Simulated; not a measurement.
AuZn32S32 at 2 levels of theory: results, times and hardware

The system is a supercell of composition AuZn32S32 with a charge of +1 per cell. A run at the HSE06 level (65 atoms, 1×1×1 shifted k mesh) needed 23 s, on one NVIDIA GB200 GPU and 8 threads of an Arm Neoverse V2.

Cell: 65 atoms, edges of 10.713 Å, angles of 90°, 18.91 Å³ per atom. Single point with forces, populations and analysis of states, run with an electronic-structure code. Settings: plane waves to 420 eV with PAW; a 1×1×1 shifted k mesh; no spin polarisation; symmetry off. HSE06 took 23 s on one NVIDIA GB200 GPU and 8 threads of an Arm Neoverse V2. Result: gap 3.59 eV, largest force 0.138 eV/Å.

Starting cell: 65 atoms, edges of 10.713 Å, angles of 90°, 18.91 Å³ per atom. Its atoms' positions may differ from those above. Relaxation of the atoms, computed with an electronic-structure code. Further output: populations. Settings: plane waves to 420 eV with PAW; a 1×1×1 shifted k mesh; no spin polarisation; symmetry off. PBEsol took 8.2 s on one NVIDIA GB200 GPU and 8 threads of an Arm Neoverse V2. Result: gap 2.94 eV.

The HSE06 run was launched with:
    dft run in.yaml --threads 8 --pin off --max-ram 118750MiB --runs-dir r --events-out ev --progress --plain --backend cuda --devices 0, --max-vram 170GiB

Each time is the wall time of a single run on a shared host, where other jobs can slow it. Other jobs may have used the GPU too. The program was a development build of December 2026, and later builds may differ in speed. Gaps lie between the cell's highest filled and lowest empty level on the k mesh. Results belong to these settings; their convergence is not shown here.
